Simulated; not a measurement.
# The cost of calculations on C2H9AlGeS

C2H9AlGeS has 14 atoms, and is taken here as neutral and with spin multiplicity 1. A run at the CCSD(T)/def2-SVP level (141 basis functions) took 14 s, on 2 threads of an Intel Xeon 6975P-C (Granite Rapids).

Neighbour distances include: Al–Ge 2.47 Å, Al–S 2.53 Å, C–S 1.87 Å, Al–C 1.96 to 1.97 Å. Single points, computed with an electronic-structure code. Hardware for each run: 2 threads of an Intel Xeon 6975P-C (Granite Rapids).

| Method | Basis | Energy (hartree) | Correlation energy (hartree) | Wall time | Notes |
| --- | --- | --- | --- | --- | --- |
| MP2 | def2-TZVPP (320 functions) | −2796.72891 | −0.88150 | 9.3 s | 21 frozen orbitals |
| CCSD(T) | def2-SVP (141 functions) | −2796.08493 | −0.81330 | 14 s | 21 frozen orbitals |

No cost ratio is given, since the runs differ in settings.

Another geometry was used too. Neighbour distances include: Al–Ge 2.43 Å, Al–S 2.49 Å, C–S 1.88 Å, Al–C 1.98 to 2.01 Å. Single point, run with an electronic-structure code. Settings: def2-SVP (141 functions); no search from other starts. r²SCAN-D4 took 2.2 s on 2 threads of an Intel Xeon 6975P-C (Granite Rapids). Result: energy −2798.62660 hartree, HOMO–LUMO gap 5.15 eV.

The CCSD(T)/def2-SVP run was launched with `dft run input.yaml --threads 2 --pin off --max-ram 5220MiB --events-out events.jsonl --progress --plain --runs-dir runs`.

Each time is the wall time of a single run on a host shared with other jobs, which makes it rough. The program was a development build of December 2026, and later builds may differ in speed. Unless noted, its times include a search for a lower state from other starts. Results belong to these settings; their convergence is not shown here.
